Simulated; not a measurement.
# Nb2F10 at 4 levels of theory: results, times and hardware

Nb2F10 has 12 atoms, and is taken here with a charge of +1 and with spin multiplicity 2. A run at the B3LYP-D4/def2-TZVP level (390 basis functions) needed 1.9 min, on 4 threads of an Intel Xeon 6975P-C (Granite Rapids), building on an earlier run. Every run below took under five minutes.

Neighbour distances: Nb–Nb 3.45 Å, Nb–F 1.84 to 2.11 Å. Single points, run with an electronic-structure code. Settings: no search from other starts. Each one ran with 4 threads of an Intel Xeon 6975P-C (Granite Rapids).
- PBE-D4 (def2-TZVP, 390 functions; unrestricted; core potential; started from an earlier run): 11 s; energy −1112.19599 hartree
- B3LYP-D4 (def2-TZVP, 390 functions; unrestricted; core potential; started from an earlier run): 1.9 min; energy −1113.05023 hartree
- PBE0-D4 (def2-TZVP, 390 functions; unrestricted; core potential): 2.2 min; energy −1112.01012 hartree
- ωB97M-V (STO-3G, 104 functions; restricted open-shell; also forces): 47 s; energy −8420.26383 hartree

No ratio to PBE-D4/def2-TZVP is drawn for B3LYP-D4/def2-TZVP, PBE0-D4/def2-TZVP or ωB97M-V/STO-3G, because of different settings or a start from an earlier run.

The B3LYP-D4/def2-TZVP run was launched with `dft run in.yaml --threads 4 --pin off --events-out ev --progress --plain --max-ram 6963MiB`.

Times are wall-clock times, each measured once on a shared host, where other jobs can slow it. The times of the program are those of a development build of December 2026. Results belong to these settings; their convergence is not shown here.
